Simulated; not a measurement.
# How long does PBE0 take for Sn3H6?

Sn3H6 has 9 atoms, and is taken here with a charge of −1 and with spin multiplicity 2. A run at the PBE0-D4/def2-TZVPD level (222 basis functions) finished in 9.5 s, on 4 threads of an Arm Neoverse V2, building on an earlier run. Every run below took under a minute.

Neighbour distances: Sn–Sn 2.78 to 3.34 Å, Sn–H 1.71 to 2.04 Å. Single points, computed with an electronic-structure code. Settings: def2-TZVPD (222 functions); unrestricted; no search from other starts; core potential; started from an earlier run. Each run used 4 threads of an Arm Neoverse V2.
- PBE-D4: 4.8 s; energy −646.50357 hartree
- r²SCAN-D4: 10 s; energy −646.75324 hartree
- PBE0-D4: 9.5 s; energy −646.53088 hartree

No ratio to PBE-D4 is drawn for r²SCAN-D4 or PBE0-D4, because of a start from an earlier run. The highest filled level lies above zero in at least one run, where the extra charge is then held only by the finite basis.

The PBE0-D4 run was launched with `dft run in.yaml --threads 4 --pin off --events-out ev --progress --plain --max-ram 3916MiB`.

Each time is the wall time of a single run on a shared host, where other jobs can slow it. The program was a development build of December 2026, and later builds may differ in speed. Results belong to these settings; their convergence is not shown here.
